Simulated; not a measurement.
# Timings for CH5InSZn: BLYP, CCSD(T) and more

CH5InSZn has 9 atoms, and is taken here as neutral and with spin multiplicity 1. A run at the CCSD(T)/def2-TZVPP level (257 basis functions) needed 5.3 min, on 4 threads of an Arm Neoverse V1.

Neighbour distances include: Zn–In 2.61 Å, In–C 2.24 Å, Zn–S 2.83 Å, C–S 1.81 Å. Single points, computed with an electronic-structure code. Settings: core potential. Each one ran with 4 threads of an Arm Neoverse V1.

| Method | Basis | Energy (hartree) | Correlation energy (hartree) | HOMO–LUMO gap (eV) | Dipole (D) | Wall time | Notes |
| --- | --- | --- | --- | --- | --- | --- | --- |
| BLYP-D4 | def2-TZVPP (257 functions) | −2408.86212 | – | 2.31 | – | 3.6 s |  |
| revPBE-D4 | def2-TZVPP (257 functions) | −2408.70371 | – | 2.43 | – | 3.0 s |  |
| B97M-V | def2-TZVPP (257 functions) | −2408.38200 | – | 2.54 | – | 14 s |  |
| r²SCAN-D4 | def2-TZVPP (257 functions) | −2408.83997 | – | 2.76 | 1.60 | 7.5 s | also forces |
| HSE06-D4 | def2-TZVPP (257 functions) | −2408.38852 | – | 3.25 | – | 6.0 s |  |
| PBE0-D4 | def2-TZVPP (257 functions) | −2408.40207 | – | 3.99 | – | 5.5 s |  |
| r²SCANh-D4 | def2-TZVPP (257 functions) | −2408.80672 | – | 3.35 | – | 8.5 s |  |
| B2PLYP | def2-TZVPP (257 functions) | −2408.16727 | – | – | – | 9.1 s | 19 frozen orbitals |
| MP2 | def2-QZVPP (459 functions) | −2406.77821 | −1.41456 | – | – | 28 s | 19 frozen orbitals |
| RPA@PBE | def2-TZVPP (257 functions) | −2406.90821 | −1.68680 | – | – | 8.0 s | 19 frozen orbitals |
| CCSD(T) | def2-TZVPP (257 functions) | −2406.49579 | −1.18755 | – | – | 5.3 min | 19 frozen orbitals |

At the same numerical settings on the same kind of machine, B2PLYP/def2-TZVPP took about 2.5 times as long as BLYP-D4/def2-TZVPP, RPA@PBE/def2-TZVPP about 2.2 times and CCSD(T)/def2-TZVPP about 88 times. No ratio to BLYP-D4/def2-TZVPP is drawn for r²SCAN-D4/def2-TZVPP or MP2/def2-QZVPP, since the runs differ in settings.

The CCSD(T)/def2-TZVPP run was launched with `dft run in.yaml --threads 4 --pin off --events-out ev --progress --plain --max-ram 10444MiB`.

Each time is the wall time of a single run on a host shared with other jobs, which makes it rough. The program was a development build of December 2026, and later builds may differ in speed. Unless noted, its times include a search for a lower state from other starts. The results hold for the settings shown, and need not be converged.
